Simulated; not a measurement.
# The cost of calculations on CdGa2Te4

The system is a crystal of composition CdGa2Te4. A run at the HSE06 level (7 atoms, 4×4×4 k mesh) needed 1.8 min, on one NVIDIA H100 GPU and 2 threads of an AMD EPYC 7R13 (Zen 3). Every run below took under ten minutes.

Cell: 7 atoms, space group I-4, edges of 7.390 Å, angles of 130.2°, 130.2° and 73.1°, 32.82 Å³ per atom. Single points with forces, stress and bands on a path, computed with an electronic-structure code. Settings: no spin polarisation.

| Method | Basis | k mesh | Gap (eV) | Pressure (GPa) | Largest force (eV/Å) | Wall time | Hardware | Notes |
| --- | --- | --- | --- | --- | --- | --- | --- | --- |
| PBE | PAW, 420 eV | 6×6×6 | 1.16 | 1.3 | 0.203 | 45 s | 2 threads, AMD EPYC 7R13 (Zen 3) | also fields on a grid |
| r²SCAN | PAW, 500 eV | 6×6×6 | 1.60 | 0.0 | 0.000 | 51 s | 2 threads, AMD EPYC 7R13 (Zen 3) | also fields on a grid |
| HSE06 | PAW, 420 eV | 4×4×4 | 1.95 | 0.0 | 0.020 | 1.8 min | 1 × NVIDIA H100 + 2 threads, AMD EPYC 7R13 (Zen 3) | also fields on a grid |
| PBE0 | PAW, 420 eV | 4×4×4 | 2.55 | −0.1 | 0.032 | 1.7 min | 1 × NVIDIA H100 + 2 threads, AMD EPYC 7R13 (Zen 3) |  |
| dielectric-dependent PBE hybrid | PAW, 420 eV | 4×4×4 | 1.71 | 0.7 | 0.103 | 5.9 min | 1 × NVIDIA H100 + 2 threads, AMD EPYC 7R13 (Zen 3) |  |

No ratio to PBE is drawn for the higher levels, since the runs differ in hardware or settings.

Starting cell: 7 atoms, space group I-4, edges of 7.310 Å, angles of 130.7°, 130.7° and 72.2°, 31.32 Å³ per atom. Relaxations of cell and atoms, computed with an electronic-structure code. Settings: a 6×6×6 k mesh; no spin polarisation. Hardware for each run: 2 threads of an AMD EPYC 9R45 (Zen 5).

| Method | Basis | Relaxed volume (Å³/atom) | Gap (eV) | Wall time |
| --- | --- | --- | --- | --- |
| PBE | PAW (an earlier set), 420 eV | 33.70 | 1.05 | 48 s |
| r²SCAN | PAW (an earlier set), 500 eV | 32.82 | 1.60 | 1.7 min |

No cost ratio is given, since the runs differ in settings.

The r²SCAN (relaxation) run was launched with `dft run input.yaml --threads 2 --pin off --max-ram 5632MiB --backend cpu --events-out ev --progress --plain --runs-dir out`.

Times are wall-clock times, each measured once on a host shared with other jobs, which makes it rough. Other jobs may have used the GPU too. The times of the program are those of a development build of December 2026. Gaps are read on the k mesh, which can miss the band edges. The results hold for the settings shown, and need not be converged.
